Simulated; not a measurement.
# How long does r²SCAN take for ZnBNHSe?

ZnBNHSe has 5 atoms, and is taken here with a charge of +1 and with spin multiplicity 1. A run at the r²SCAN-D4/def2-SVP level (96 basis functions) needed 1.4 s, on 2 threads of an Intel Xeon at 2.7 GHz. Every run below took under ten seconds.

Neighbour distances include: N–Se 2.17 Å, B–Se 1.87 Å, Zn–B 2.05 Å, B–N 1.31 Å. Single points, run with an electronic-structure code. Each one ran with 2 threads of an Intel Xeon at 2.7 GHz.

| Method | Basis | Energy (hartree) | Wall time | Notes |
| --- | --- | --- | --- | --- |
| r²SCAN-D4 | def2-SVP (96 functions) | −4260.15846 | 1.4 s | no search from other starts |
| HF | STO-3G (47 functions) | −4209.31027 | 1.3 s |  |

No ratio is drawn from the two times, since the runs differ in settings.

The r²SCAN-D4/def2-SVP run was launched with `dft run input.yaml --threads 2 --pin off --max-ram 4350MiB --events-out events.jsonl --progress --plain --runs-dir runs`.

Times are wall-clock times, each measured once on a shared host, where other jobs can slow it. The times of the program are those of a development build of December 2026. Unless noted, its times include a search for a lower state from other starts. The results hold for the settings shown, and need not be converged.
